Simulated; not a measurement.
# C4H5FO2 at 3 levels of theory: results, times and hardware

C4H5FO2 (SMILES CC1(F)COC1=O) has 12 atoms, and is taken here as neutral and with spin multiplicity 1. A run at the CCSD(T)/def2-SVP level (123 basis functions) needed 21 s, on 2 threads of an Intel Xeon. Every run below took under a minute.

Neighbour distances: C–F 1.37 Å, C–O 1.18 to 1.45 Å, C–C 1.50 to 1.54 Å, C–H 1.10 Å. Single points, run with an electronic-structure code. Each run used 2 threads of an Intel Xeon.
- MP2 (def2-TZVPP, 287 functions; 7 frozen orbitals): 14 s; energy −405.04958 hartree, correlation energy −1.35626 hartree
- CCSD(T) (def2-SVP, 123 functions; 7 frozen orbitals): 21 s; energy −404.36185 hartree, correlation energy −1.15160 hartree

No cost ratio is given, since the runs differ in settings.

Another geometry was used too. Neighbour distances: C–F 1.38 Å, C–O 1.18 to 1.44 Å, C–C 1.51 to 1.54 Å, C–H 1.09 Å. Single point, computed with an electronic-structure code. Settings: def2-SVP (123 functions); no search from other starts. r²SCAN-D4 took 2.3 s on 2 threads of an Intel Xeon. Result: energy −405.19273 hartree.

The CCSD(T)/def2-SVP run was launched with `dft run input.yaml --threads 2 --pin off --max-ram 4350MiB --events-out events.jsonl --progress --plain --runs-dir runs`.

Each time is the wall time of a single run on a shared host, where other jobs can slow it. The times of the program are those of a development build of December 2026. Unless noted, its times include a search for a lower state from other starts. The results hold for the settings shown, and need not be converged.
